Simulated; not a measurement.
# Timings for Ni2Cu: PBE, CCSD(T) and more

Ni2Cu has 3 atoms, and is taken here with a charge of +1 and with spin multiplicity 5, which need not be its ground state. A run at the CCSD(T)/def2-TZVP level (135 basis functions) needed 2.3 min, on 4 threads of an Arm Neoverse V1, building on an earlier run. Every run below took under five minutes.

Neighbour distances: Ni–Cu 2.33 to 2.53 Å, Ni–Ni 2.46 Å. Single points, run with an electronic-structure code. Settings: def2-TZVP (135 functions); unrestricted; no search from other starts; started from an earlier run. Each one ran with 4 threads of an Arm Neoverse V1.

| Method | Energy (hartree) | Correlation energy (hartree) | Wall time | Notes |
| --- | --- | --- | --- | --- |
| PBE-D4 | −4656.19439 | – | 8.0 s |  |
| r²SCAN-D4 | −4656.86494 | – | 21 s |  |
| HF | −4652.38217 | – | 12 s |  |
| PBE0-D4 | −4656.17309 | – | 12 s |  |
| r²SCANh-D4 | −4656.79821 | – | 28 s |  |
| ωB97X-V | −4656.38977 | – | 90 s |  |
| B2PLYP | −4656.14049 | – | 54 s | 19 frozen orbitals |
| RPA@PBE | −4654.26997 | −2.14042 | 6.5 s | 19 frozen orbitals |
| CCSD(T) | −4653.81745 | −1.43528 | 2.3 min | 19 frozen orbitals |

No ratio to PBE-D4 is drawn for the higher levels, because of different settings or a start from an earlier run. The T1 diagnostic reaches 0.070, so coupled cluster is less dependable here than usual.

The CCSD(T) run was launched with `dft run in.yaml --threads 4 --pin off --events-out ev --progress --plain --max-ram 3916MiB`.

Each time is the wall time of a single run on a host shared with other jobs, which makes it rough. The times of the program are those of a development build of December 2026. The results hold for the settings shown, and need not be converged.
